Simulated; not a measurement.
# The cost of calculations on AlSiH5O2

AlSiH5O2 (SMILES [OH][Al]([OH])[SiH3]) has 9 atoms, and is taken here as neutral and with spin multiplicity 1. A run at the CCSD(T)/def2-TZVPP level (216 basis functions) needed 96 s, on 2 threads of an Arm Neoverse V1. Every run below took under five minutes.

Neighbour distances: Al–Si 2.43 Å, Al–O 1.69 Å, Si–H 1.49 Å, O–H 0.96 Å. Single points, run with an electronic-structure code. Each one ran with 2 threads of an Arm Neoverse V1.

| Method | Basis | Energy (hartree) | Correlation energy (hartree) | HOMO–LUMO gap (eV) | Dipole (D) | Wall time | Notes |
| --- | --- | --- | --- | --- | --- | --- | --- |
| LDA | def2-TZVPP (216 functions) | −682.25521 | – | 5.38 | – | 1.7 s |  |
| revPBE-D4 | def2-TZVPP (216 functions) | −685.42554 | – | 5.51 | – | 2.7 s |  |
| B97M-V | def2-TZVPP (216 functions) | −685.39692 | – | 5.77 | – | 12 s |  |
| r²SCAN-D4 | def2-TZVPP (216 functions) | −685.45140 | – | 5.92 | 2.51 | 7.0 s | also forces |
| HSE06-D4 | def2-TZVPP (216 functions) | −685.16103 | – | 6.57 | – | 4.4 s |  |
| PBE0-D4 | def2-TZVPP (216 functions) | −685.18114 | – | 7.34 | – | 3.9 s |  |
| r²SCANh-D4 | def2-TZVPP (216 functions) | −685.43839 | – | 6.60 | – | 7.5 s |  |
| B2PLYP | def2-TZVPP (216 functions) | −685.24543 | – | – | – | 7.0 s | 12 frozen orbitals |
| MP2 | def2-QZVPP (404 functions) | −684.46311 | −0.74411 | – | – | 24 s | 12 frozen orbitals |
| RPA@PBE | def2-TZVPP (216 functions) | −684.77477 | −1.13347 | – | – | 8.0 s | 12 frozen orbitals |
| CCSD(T) | def2-TZVPP (216 functions) | −684.44105 | −0.74590 | – | – | 96 s | 12 frozen orbitals |

At the same numerical settings on the same kind of machine, B2PLYP/def2-TZVPP took about 4.1 times as long as LDA/def2-TZVPP, RPA@PBE/def2-TZVPP about 4.7 times and CCSD(T)/def2-TZVPP about 56 times. No ratio to LDA/def2-TZVPP is drawn for r²SCAN-D4/def2-TZVPP or MP2/def2-QZVPP, since the runs differ in settings.

The CCSD(T)/def2-TZVPP run was launched with `dft run in.yaml --threads 2 --pin off --events-out ev --progress --plain --max-ram 4352MiB`.

Times are wall-clock times, each measured once on a shared host, where other jobs can slow it. The times of the program are those of a development build of December 2026. Unless noted, its times include a search for a lower state from other starts. The results hold for the settings shown, and need not be converged.
